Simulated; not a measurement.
# The cost of calculations on C4Nb

C4Nb has 5 atoms, and is taken here with a charge of −1 and with spin multiplicity 3, which need not be its ground state. A run at the PBE0-D4/def2-TZVPD level (188 basis functions) needed 2.8 s, on 4 threads of an Intel Xeon 6975P-C (Granite Rapids). Every run below took under ten seconds.

Neighbour distances: Nb–C 2.00 to 2.07 Å, C–C 1.35 to 1.37 Å. Single points, computed with an electronic-structure code. Settings: def2-TZVPD (188 functions); unrestricted; no search from other starts; core potential. Hardware for each run: 4 threads of an Intel Xeon 6975P-C (Granite Rapids).

| Method | Energy (hartree) | Wall time | Notes |
| --- | --- | --- | --- |
| PBE-D4 | −209.11459 | 1.6 s | started from an earlier run |
| r²SCAN-D4 | −209.21483 | 3.1 s | started from an earlier run |
| PBE0-D4 | −209.06937 | 2.8 s |  |

No ratio to PBE-D4 is drawn for r²SCAN-D4 or PBE0-D4, because of different settings or a start from an earlier run. The highest filled level lies above zero in at least one run, where the extra charge is then held only by the finite basis.

The PBE0-D4 run was launched with `dft run in.yaml --threads 4 --pin off --events-out ev --progress --plain --max-ram 4787MiB`.

Each time is the wall time of a single run on a host shared with other jobs, which makes it rough. The program was a development build of December 2026, and later builds may differ in speed. The results hold for the settings shown, and need not be converged.
